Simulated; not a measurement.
Ca6MgTi8O24 at 2 levels of theory: results, times and hardware

The system is a supercell of composition Ca6MgTi8O24. A run at the HSE06 level (39 atoms, 1×1×1 shifted k mesh) took 12 s, on one NVIDIA GB300 GPU and 8 threads of an Arm Neoverse V2. Every run below took under a minute.

Cell: 39 atoms, edges of 7.683 Å, angles of 90°, 11.63 Å³ per atom. Single point with forces, populations and analysis of states, run with an electronic-structure code. Settings: plane waves to 420 eV with PAW; a 1×1×1 shifted k mesh; no spin polarisation; symmetry off. HSE06 took 12 s on one NVIDIA GB300 GPU and 8 threads of an Arm Neoverse V2. Result: gap 0.50 eV, largest force 0.168 eV/Å.

At one k point in this cell, the results of HSE06 may be off.

Starting cell: 39 atoms, edges of 7.683 Å, angles of 90°, 11.63 Å³ per atom. Its atoms' positions may differ from those above. Relaxation of the atoms, run with an electronic-structure code. Further output: populations. Settings: plane waves to 420 eV with PAW; a 1×1×1 shifted k mesh; no spin polarisation; symmetry off. PBEsol took 23 s on one NVIDIA GB300 GPU and 8 threads of an Arm Neoverse V2. Result: gap 0.01 eV.

The HSE06 run was launched with:
    dft run in.yaml --threads 8 --pin off --max-ram 118750MiB --runs-dir r --events-out ev --progress --plain --backend cuda --devices 0,

Times are wall-clock times, each measured once on a shared host, where other jobs can slow it. Other jobs may have used the GPU too. The times of the program are those of a development build of December 2026. Gaps lie between the cell's highest filled and lowest empty level on the k mesh. The 1×1×1 mesh is coarse, and a denser one would cost more. The results hold for the settings shown, and need not be converged.
